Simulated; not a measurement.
# The cost of calculations on Ti3NiAl4

The system is a crystal of composition Ti3NiAl4. A run at the r²SCAN level (8 atoms, 6×6×12 k mesh) took 68 s, on 4 threads of an Arm Neoverse V1.

Cell: 8 atoms, space group P4/mmm, edges of 6.276, 6.276 and 3.092 Å, angles of 90°, 15.22 Å³ per atom. Single points with forces and stress, computed with an electronic-structure code. Settings: no spin polarisation. Hardware for each run: 4 threads of an Arm Neoverse V1.
- PBE (plane waves to 420 eV with PAW; 4×4×6 mesh): 4.0 s; no gap, pressure 0.1 GPa, largest force 0.029 eV/Å
- r²SCAN (plane waves to 500 eV with PAW; 6×6×12 mesh; also bands on a path, DOS, Bader charges, populations and fields on a grid): 68 s; no gap, pressure −2.2 GPa, largest force 0.124 eV/Å

No cost ratio is given, since the runs differ in settings.

The r²SCAN run was launched with `dft run input.yaml --threads 4 --pin off --max-ram 8192MiB --backend cpu --events-out ev --progress --plain --runs-dir out`.

Times are wall-clock times, each measured once on a shared host, where other jobs can slow it. The program was a development build of December 2026, and later builds may differ in speed. Results belong to these settings; their convergence is not shown here.
